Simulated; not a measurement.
# What HF and CCSD(T) cost for Ga2N

Ga2N has 3 atoms, and is taken here with a charge of +1 and with spin multiplicity 5, which need not be its ground state. A run at the CCSD(T)/cc-pVDZ level (68 basis functions) needed 84 s, on 1 thread of an Intel Xeon Platinum 8488C (Sapphire Rapids). Every run below took under five minutes.

Neighbour distances: Ga–N 1.90 to 1.92 Å. Single points, run with an electronic-structure code. Settings: cc-pVDZ (68 functions). Each one ran with 1 thread of an Intel Xeon Platinum 8488C (Sapphire Rapids).

| Method | Energy (hartree) | Correlation energy (hartree) | Wall time | Notes |
| --- | --- | --- | --- | --- |
| HF | −3900.52604 | – | 18 s | unrestricted |
| CCSD(T) | −3900.70712 | −0.18992 | 84 s | 29 frozen orbitals; restricted open-shell; also forces |

No ratio is drawn from the two times, since the runs differ in settings.

Neighbour distances at the start: Ga–N 1.76 Å. Geometry optimisation, computed with an electronic-structure code. Settings: def2-TZVP (127 functions); unrestricted; no search from other starts. PBE0-D4 took 71 s on 4 threads of an Arm Neoverse V2. Result: energy −3903.49147 hartree.

The CCSD(T)/cc-pVDZ run was launched with `dft run in.yaml --threads 1 --pin off --events-out ev --progress --plain --max-ram 2393MiB`.

Each time is the wall time of a single run on a shared host, where other jobs can slow it. The times of the program are those of a development build of December 2026. Unless noted, its times include a search for a lower state from other starts. Results belong to these settings; their convergence is not shown here.
